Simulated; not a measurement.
# Ba8Zr5Sn3O24 at 2 levels of theory: results, times and hardware

The system is a periodic cell of composition Ba8Zr5Sn3O24. A run at the HSE06 level (40 atoms, 1×1×1 shifted k mesh) took 1.8 min, on 7 threads of an Arm Neoverse V2. Every run below took under five minutes.

Cell: 40 atoms, edges of 8.315 Å, angles of 90°, 14.37 Å³ per atom. Single point with forces, populations and analysis of states, computed with an electronic-structure code. Settings: plane waves to 420 eV with PAW; a 1×1×1 shifted k mesh; no spin polarisation; symmetry off. HSE06 took 1.8 min on 7 threads of an Arm Neoverse V2. Result: gap 6.06 eV, largest force 0.184 eV/Å.

Starting cell: 40 atoms, edges of 8.317 Å, angles of 90°, 14.38 Å³ per atom. Relaxation of the atoms and part of the cell, run with an electronic-structure code. Further output: populations. Settings: plane waves to 420 eV with PAW; a 1×1×1 shifted k mesh; no spin polarisation; symmetry off. PBEsol took 23 s on 7 threads of an Arm Neoverse V2. Result: relaxed volume 14.37 Å³/atom, gap 4.30 eV.

The HSE06 run was launched with `dft run in.yaml --threads 7 --pin off --max-ram 13300MiB --runs-dir r --events-out ev --progress --plain`.

Each time is the wall time of a single run on a shared host, where other jobs can slow it. The times of the program are those of a development build of December 2026. Gaps are read on the k mesh, which can miss the band edges. The 1×1×1 mesh is coarse, and a denser one would cost more. The results hold for the settings shown, and need not be converged.
